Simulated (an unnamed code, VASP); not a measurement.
# What r²SCAN cost for W2MoS6

The system is a crystal of composition W2MoS6. A relaxation of cell and atoms at the r²SCAN+rVV10 level (9 atoms, 6×6×4 k mesh) took 46 s in the unnamed code, on 4 threads of an Arm Neoverse V1.

Starting cell: 9 atoms, space group P-31m, edges of 5.768, 5.768 and 5.486 Å, angles of 90°, 90° and 120°, 17.56 Å³ per atom. Relaxation of cell and atoms, computed with the unnamed code. Settings: plane waves to 500 eV with PAW; a 6×6×4 k mesh; no spin polarisation. r²SCAN+rVV10 took 46 s on 4 threads of an Arm Neoverse V1. Result: relaxed volume 17.84 Å³/atom, no gap.

The cell is the same as at the start above. Single point with forces and stress, computed with VASP 6.6.1. Settings: plane waves to 500 eV with PAW (Mo_sv, S, W_sv); a 6×6×4 k mesh; no spin polarisation; PBEsol. Result: no gap, pressure 0.2 GPa, largest force 0.013 eV/Å.

The r²SCAN+rVV10 run was launched with `dft run input.yaml --threads 4 --pin off --max-ram 4608MiB --backend cpu --events-out ev --progress --plain --runs-dir out`.

Times are wall-clock times, each measured once on a shared host, where other jobs can slow it. The times of the unnamed code are those of a development build of December 2026. The results hold for the settings shown, and need not be converged.
